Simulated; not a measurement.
# How long does PBE0 take for SnH5O3F?

SnH5O3F has 10 atoms, and is taken here as neutral and with spin multiplicity 1. A geometry optimisation at the PBE0-D4/def2-SVP level (107 basis functions) took 2.1 min, on 2 threads of an Intel Xeon Platinum 8488C (Sapphire Rapids).

Neighbour distances at the start: Sn–O 1.97 Å, Sn–H 1.73 Å, F–H 0.92 Å, O–H 0.97 Å. No bond of normal length joins SnH4O3 and HF, which come within 1.86 Å. Geometry optimisation, run with an electronic-structure code. Settings: def2-SVP (107 functions); core potential. PBE0-D4 took 2.1 min on 2 threads of an Intel Xeon Platinum 8488C (Sapphire Rapids). Result: energy −542.27729 hartree, dipole 1.10 D.

Neighbour distances at the start: Sn–O 1.97 to 1.99 Å, Sn–H 1.73 Å, F–H 0.93 Å, O–H 0.97 Å. No bond of normal length joins SnH4O3 and HF, which come within 1.86 Å. Geometry optimisation, computed with an electronic-structure code. Settings: def2-SVP (107 functions); core potential. r²SCAN-D4 took 40 s on 4 threads of an Arm Neoverse V2. Result: energy −542.52623 hartree, dipole 2.83 D.

The PBE0-D4 run was launched with `dft run input.yaml --threads 2 --pin off --max-ram 3072MiB --backend cpu --events-out ev --progress --plain --runs-dir out`.

Times are wall-clock times, each measured once on a host shared with other jobs, which makes it rough. The times of the program are those of a development build of December 2026. Unless noted, its times include a search for a lower state from other starts. The results hold for the settings shown, and need not be converged.
